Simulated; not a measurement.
# Ga9Sb9H24: results and run times by method

Ga9Sb9H24 has 42 atoms, and is taken here as neutral and with spin multiplicity 3, which need not be its ground state. A run at the PBE0-D4/def2-SVP level (642 basis functions) needed 25 s, on one NVIDIA H100 GPU and 4 threads of an AMD EPYC 7R13 (Zen 3). Every run below took under a minute.

Neighbour distances: Ga–Sb 2.65 to 2.73 Å, Sb–H 1.70 Å, Ga–H 1.56 to 1.57 Å. Single points, run with an electronic-structure code. Settings: def2-SVP (642 functions); unrestricted; no search from other starts; density fitting; core potential. Hardware for each run: one NVIDIA H100 GPU and 4 threads of an AMD EPYC 7R13 (Zen 3).

| Method | Energy (hartree) | Wall time | Notes |
| --- | --- | --- | --- |
| PBE-D4 | −19495.76520 | 21 s | started from an earlier run |
| PBE0-D4 | −19496.25577 | 25 s |  |

No cost ratio is given, since the runs differ in settings.

The PBE0-D4 run was launched with `dft run in.yaml --threads 4 --pin off --events-out ev --progress --plain --max-ram 66560MiB --backend cuda --devices 0, --max-vram 37GiB`.

Times are wall-clock times, each measured once on a host shared with other jobs, which makes it rough. Other jobs may have used the GPU too. The program was a development build of December 2026, and later builds may differ in speed. The results hold for the settings shown, and need not be converged.
